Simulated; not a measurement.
Al3NH5OF: results and run times by method

Al3NH5OF (SMILES [NH2][AlH][AlH][O][AlH][F]) has 11 atoms, and is taken here as neutral and with spin multiplicity 1. A run at the CCSD(T)/def2-TZVPP level (289 basis functions) finished in 4.2 min, on 4 threads of an Arm Neoverse V2. Every run below took under five minutes.

Neighbour distances include: Al–Al 2.59 Å, Al–F 1.66 Å, Al–O 1.67 to 1.71 Å, Al–N 1.77 Å. Single points, run with an electronic-structure code. Each run used 4 threads of an Arm Neoverse V2.

Method     Basis                       Energy (hartree)  Correlation energy (hartree)  HOMO–LUMO gap (eV)  Dipole (D)  Wall time  Notes
LDA        def2-TZVPP (289 functions)  −955.65643        –                             2.80                –           1.9 s
revPBE-D4  def2-TZVPP (289 functions)  −960.23406        –                             2.96                –           2.9 s
B97M-V     def2-TZVPP (289 functions)  −960.22532        –                             3.13                –           11 s
r²SCAN-D4  def2-TZVPP (289 functions)  −960.27338        –                             3.28                0.66        6.5 s      also forces
HSE06-D4   def2-TZVPP (289 functions)  −959.84842        –                             3.91                –           4.6 s
PBE0-D4    def2-TZVPP (289 functions)  −959.87759        –                             4.67                –           4.4 s
ωB97X-V    def2-TZVPP (289 functions)  −960.26315        –                             8.77                –           11 s
PBE-QIDH   def2-TZVPP (289 functions)  −959.58165        –                             –                   –           8.0 s      18 frozen orbitals
MP2        def2-QZVPP (531 functions)  −958.81378        −1.00543                      –                   –           25 s       18 frozen orbitals
RPA@PBE    def2-TZVPP (289 functions)  −959.20905        −1.51390                      –                   –           8.0 s      18 frozen orbitals
CCSD(T)    def2-TZVPP (289 functions)  −958.77291        −0.99815                      –                   –           4.2 min    18 frozen orbitals

At the same numerical settings on the same kind of machine, PBE-QIDH/def2-TZVPP took about 4.3 times as long as LDA/def2-TZVPP, RPA@PBE/def2-TZVPP about 4.3 times and CCSD(T)/def2-TZVPP about 140 times. No ratio to LDA/def2-TZVPP is drawn for r²SCAN-D4/def2-TZVPP or MP2/def2-QZVPP, since the runs differ in settings.

The CCSD(T)/def2-TZVPP run was launched with:
    dft run in.yaml --threads 4 --pin off --events-out ev --progress --plain --max-ram 10444MiB

Times are wall-clock times, each measured once on a host shared with other jobs, which makes it rough. The times of the program are those of a development build of December 2026. Unless noted, its times include a search for a lower state from other starts. Results belong to these settings; their convergence is not shown here.
